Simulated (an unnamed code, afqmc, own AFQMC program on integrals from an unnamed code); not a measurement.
# How long does CCSD(T) take for SiNF?

SiNF has 3 atoms, and is taken here as neutral and with spin multiplicity 1. A run at the CCSD(T)/def2-QZVPP level (184 basis functions) finished in 49 s in the unnamed code, on 1 thread of an Arm Neoverse N1.

Neighbour distances: Si–F 1.58 Å, Si–N 1.56 Å. The geometry need not be a minimum. Single points, computed with the unnamed code.

| Method | Basis | Energy (hartree) | Correlation energy (hartree) | Wall time | Hardware | Notes |
| --- | --- | --- | --- | --- | --- | --- |
| PBE | cc-pVDZ (46 functions) | −443.70508 | – | 1.1 s | 1 thread, Arm Neoverse V1 | unrestricted |
| r²SCAN | cc-pVDZ (46 functions) | −443.90283 | – | 4.4 s | 1 thread, Arm Neoverse V1 | unrestricted |
| HF | cc-pVDZ (46 functions) | −442.71254 | – | 2.1 s | 1 thread, Arm Neoverse V1 | unrestricted |
| B3LYP | cc-pVDZ (46 functions) | −444.01142 | – | 1.6 s | 1 thread, Arm Neoverse V1 | unrestricted |
| PBE0 | cc-pVDZ (46 functions) | −443.71105 | – | 1.7 s | 1 thread, Arm Neoverse V1 | unrestricted |
| ωB97M-V | cc-pVDZ (46 functions) | −443.93895 | – | 7.5 s | 1 thread, Arm Neoverse V1 | unrestricted |
| PBE-QIDH | cc-pVDZ (46 functions) | −443.55677 | – | 6.5 s | 1 thread, Arm Neoverse V1 | 7 frozen orbitals; unrestricted |
| MP2 | cc-pVDZ (46 functions) | −443.11589 | −0.40335 | 2.0 s | 1 thread, Arm Neoverse V1 | 7 frozen orbitals; unrestricted |
| RPA@PBE | cc-pVDZ (46 functions) | −443.35491 | −0.69744 | 1.9 s | 1 thread, Arm Neoverse V1 | 7 frozen orbitals; unrestricted |
| CCSD(T) | cc-pVDZ (46 functions) | −443.19069 | −0.49524 | 1.7 s | 1 thread, Arm Neoverse V1 | 7 frozen orbitals; also forces |
| CCSD(T) | def2-QZVPP (184 functions) | −443.45542 | −0.65494 | 49 s | 1 thread, Arm Neoverse N1 | 7 frozen orbitals |
| CCSDT(Q) | cc-pVDZ (46 functions) | −443.19471 | −0.49926 | 13 s | 1 thread, Arm Neoverse V1 | 7 frozen orbitals |

No ratio to PBE/cc-pVDZ is drawn for the higher levels, because of different hardware or settings or searches for a lower state. ⟨S²⟩ of the unrestricted determinant reaches 0.99, against 0.00 for a pure spin state. CCSDT(Q)/cc-pVDZ lies 4.02 millihartree below CCSD(T)/cc-pVDZ.

Another geometry was used too. Neighbour distances: Si–N 1.56 Å. No bond of normal length joins F and SiN, which come within 2.14 Å. The geometry need not be a minimum. Single point, run with afqmc (an in-house AFQMC program). Settings: cc-pVDZ (46 functions); 16 correlated electrons; integrals made beforehand; AFQMC/CISD (phaseless, with the CISD trial state; statistical error 2.80 millihartree). Result: energy −443.12778 hartree.

Another geometry was used too. Neighbour distances: Si–F 1.59 Å, Si–N 1.67 Å. Single points, run with the unnamed code. Settings: cc-pVDZ (46 functions). Hardware for each run: 1 thread of an Arm Neoverse V1.

| Method | Energy (hartree) | Wall time | Notes |
| --- | --- | --- | --- |
| PBE | −443.68934 | 7.5 s | unrestricted |
| SC-NEVPT2(2,2) | −443.13920 | 2.0 s | frozen core; also forces |

No ratio is drawn from the two times, since the runs differ in settings. ⟨S²⟩ of the unrestricted determinant reaches 0.78, against 0.00 for a pure spin state.

The CCSD(T)/def2-QZVPP run was launched with `dft run in.yaml --threads 1 --pin off --events-out ev --progress --plain --max-ram 2393MiB`.

Times are wall-clock times, each measured once on a shared host, where other jobs can slow it. The unnamed code was a development build of December 2026, and later builds may differ in speed. Unless noted, its times include a search for a lower state from other starts. Results belong to these settings; their convergence is not shown here.
